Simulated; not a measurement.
# C6H5FS: results and run times by method

C6H5FS (SMILES C=Cc1csc(F)c1) has 13 atoms, and is taken here as neutral and with spin multiplicity 1. A run at the r²SCAN-D4/def2-SVP level (141 basis functions) took 1.9 s, on 4 threads of an Arm Neoverse V1.

Neighbour distances: C–S 1.72 to 1.73 Å, C–F 1.33 Å, C–C 1.33 to 1.45 Å, C–H 1.07 to 1.08 Å. Single points, computed with an electronic-structure code. Each run used 4 threads of an Arm Neoverse V1.
- r²SCAN-D4 (def2-SVP, 141 functions; no search from other starts): 1.9 s; energy −729.05900 hartree
- HF (STO-3G, 49 functions): 0.20 s; energy −718.48996 hartree

No cost ratio is given, since the runs differ in settings.

The r²SCAN-D4/def2-SVP run was launched with `dft run input.yaml --threads 4 --pin off --max-ram 7830MiB --events-out events.jsonl --progress --plain --runs-dir runs`.

Times are wall-clock times, each measured once on a host shared with other jobs, which makes it rough. The program was a development build of December 2026, and later builds may differ in speed. Unless noted, its times include a search for a lower state from other starts. The results hold for the settings shown, and need not be converged.
